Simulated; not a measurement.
# How long does CCSD(T) take for CH4BFOSi?

CH4BFOSi has 9 atoms, and is taken here with a charge of −1 and with spin multiplicity 2. A run at the CCSD(T)/def2-SVP level (94 basis functions) needed 44 s, on 1 thread of an Arm Neoverse V2. Every run below took under a minute.

Neighbour distances include: Si–F 1.67 Å, B–Si 2.00 Å, C–O 1.37 Å, B–O 1.54 Å. Single points, computed with an electronic-structure code. Settings: def2-SVP (94 functions); unrestricted. Each one ran with 1 thread of an Arm Neoverse V2.

| Method | Energy (hartree) | Correlation energy (hartree) | Wall time | Notes |
| --- | --- | --- | --- | --- |
| PBE | −529.25173 | – | 3.9 s |  |
| HF | −527.83745 | – | 1.9 s |  |
| B3LYP | −529.69269 | – | 5.7 s |  |
| ωB97M-V | −529.55974 | – | 21 s |  |
| MP2 | −528.52073 | −0.68328 | 1.7 s | 9 frozen orbitals |
| CCSD(T) | −528.58247 | −0.74502 | 44 s | 9 frozen orbitals |

No ratio to PBE is drawn for the higher levels, because of different settings or searches for a lower state. MP2 gives 92 % of the correlation energy of CCSD(T).

The CCSD(T) run was launched with `dft run molecule.yaml --threads 1 --pin off --max-ram 3480MiB --events-out events.jsonl --progress --plain --runs-dir runs`.

Times are wall-clock times, each measured once on a host shared with other jobs, which makes it rough. The times of the program are those of a development build of December 2026. Unless noted, its times include a search for a lower state from other starts. The results hold for the settings shown, and need not be converged.
